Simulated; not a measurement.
What PBE and CCSD(T) cost for C4H8Si

C4H8Si (SMILES CCC1=C[SiH2]1) has 13 atoms, and is taken here as neutral and with spin multiplicity 1. A run at the CCSD(T)/def2-TZVPP level (278 basis functions) took 3.3 min, on 4 threads of an Arm Neoverse V1. Every run below took under five minutes.

Neighbour distances: Si–C 1.80 to 1.81 Å, C–C 1.33 to 1.52 Å, Si–H 1.48 Å, C–H 1.08 to 1.10 Å. Single points, computed with an electronic-structure code. Each run used 4 threads of an Arm Neoverse V1.

Method     Basis                       Energy (hartree)  Correlation energy (hartree)  HOMO–LUMO gap (eV)  Dipole (D)  Wall time  Notes
PBE-D4     def2-TZVPP (278 functions)  −446.36919        –                             5.11                1.13        2.9 s      also forces
r²SCAN-D4  def2-TZVPP (278 functions)  −446.60720        –                             5.58                1.11        6.0 s      also forces
B3LYP-D4   def2-TZVPP (278 functions)  −446.77473        –                             6.91                0.95        6.0 s      also forces
PBE0-D4    def2-TZVPP (278 functions)  −446.42095        –                             7.33                –           3.4 s
ωB97X-V    def2-TZVPP (278 functions)  −446.63981        –                             11.66               –           9.0 s
B2PLYP     def2-TZVPP (278 functions)  −446.45868        –                             –                   –           7.0 s      9 frozen orbitals
MP2        def2-QZVPP (538 functions)  −445.91113        −0.83419                      –                   –           31 s       9 frozen orbitals
CCSD(T)    def2-TZVPP (278 functions)  −445.93092        −0.87005                      –                   –           3.3 min    9 frozen orbitals

On like hardware and at like settings, r²SCAN-D4/def2-TZVPP took about 2.1 times as long as PBE-D4/def2-TZVPP, and B3LYP-D4/def2-TZVPP about 2.1 times. No ratio to PBE-D4/def2-TZVPP is drawn for the other higher levels, since the runs differ in settings.

The CCSD(T)/def2-TZVPP run was launched with:
    dft run in.yaml --threads 4 --pin off --events-out ev --progress --plain --max-ram 10444MiB

Each time is the wall time of a single run on a shared host, where other jobs can slow it. The program was a development build of December 2026, and later builds may differ in speed. Unless noted, its times include a search for a lower state from other starts. The results hold for the settings shown, and need not be converged.
